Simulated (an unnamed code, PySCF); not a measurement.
# Timings for C2H6BiF: PBE, CCSD(T) and more

C2H6BiF has 10 atoms, and is taken here with a charge of +1 and with spin multiplicity 2. A run at the CCSD(T)/def2-SVP level (98 basis functions) needed 4.4 min in the unnamed code, on 1 thread of an Arm Neoverse V1. Every run below took under five minutes.

Neighbour distances: Bi–F 2.03 Å, C–Bi 2.24 Å, C–H 1.09 Å. Single points, run with the unnamed code. Settings: def2-SVP (98 functions); unrestricted; core potential. Each run used 1 thread of an Arm Neoverse V1.

| Method | Energy (hartree) | Correlation energy (hartree) | Wall time | Notes |
| --- | --- | --- | --- | --- |
| PBE | −393.65085 | – | 19 s |  |
| revPBE | −393.85701 | – | 18 s |  |
| r²SCAN | −393.83584 | – | 43 s |  |
| HF | −391.75723 | – | 15 s |  |
| B3LYP | −393.90272 | – | 23 s |  |
| BHLYP | −393.60742 | – | 26 s |  |
| PBE0 | −393.63124 | – | 23 s |  |
| MP2 | −392.33835 | −0.58112 | 14 s | 7 frozen orbitals |
| CCSD(T) | −392.40039 | −0.64316 | 4.4 min | 7 frozen orbitals |

No ratio to PBE is drawn for the higher levels, because of different settings or searches for a lower state. MP2 gives 90 % of the correlation energy of CCSD(T).

The geometry is the same as above. Single points, run with PySCF 2.14.0. Settings: def2-SVP (98 functions); unrestricted; core potential. Hardware for each run: 1 thread of an Arm Neoverse V2.

| Method | Energy (hartree) | Notes |
| --- | --- | --- |
| M06-L | −393.93994 |  |
| B3LYP | −393.90272 |  |
| B2PLYP | −393.32527 | 7 frozen orbitals |

The CCSD(T) run was launched with `dft run job.yaml --threads 1 --pin off --max-ram 2610MiB --events-out events.jsonl --progress --plain --runs-dir runs`.

Each time is the wall time of a single run on a shared host, where other jobs can slow it. The unnamed code was a development build of December 2026, and later builds may differ in speed. Unless noted, its times include a search for a lower state from other starts. Results belong to these settings; their convergence is not shown here.
